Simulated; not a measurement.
# What PBEsol and HSE06 cost for MoSi48C47

The system is a supercell of composition MoSi48C47 with a charge of −1 per cell. A run at the HSE06 level (96 atoms, 1×1×1 shifted k mesh) needed 49 s, on one NVIDIA GB300 GPU and 8 threads of an Arm Neoverse V2. Every run below took under a minute.

Cell: 96 atoms, edges of 9.234, 10.663 and 10.076 Å, angles of 90°, 10.33 Å³ per atom. Single point with forces, populations and analysis of states, computed with an electronic-structure code. Settings: plane waves to 420 eV with PAW; a 1×1×1 shifted k mesh; spin-polarised; symmetry off. HSE06 took 49 s on one NVIDIA GB300 GPU and 8 threads of an Arm Neoverse V2. Result: largest force 0.438 eV/Å.

At one k point in this cell, the results of HSE06 may be off.

Starting cell: 96 atoms, edges of 9.234, 10.663 and 10.076 Å, angles of 90°, 10.33 Å³ per atom. Its atoms' positions may differ from those above. Relaxation of the atoms, run with an electronic-structure code. Further output: populations. Settings: plane waves to 420 eV with PAW; a 1×1×1 shifted k mesh; spin-polarised; symmetry off. PBEsol took 26 s on one NVIDIA GB300 GPU and 8 threads of an Arm Neoverse V2. Result: gap 0.44 eV, net moment 1.00 μB.

The HSE06 run was launched with `dft run in.yaml --threads 8 --pin off --max-ram 118750MiB --runs-dir r --events-out ev --progress --plain --backend cuda --devices 0,`.

Each time is the wall time of a single run on a host shared with other jobs, which makes it rough. Other jobs may have used the GPU too. The times of the program are those of a development build of December 2026. With spin, its times can include a search for a lower state. Gaps lie between the cell's highest filled and lowest empty level on the k mesh. Results belong to these settings; their convergence is not shown here.
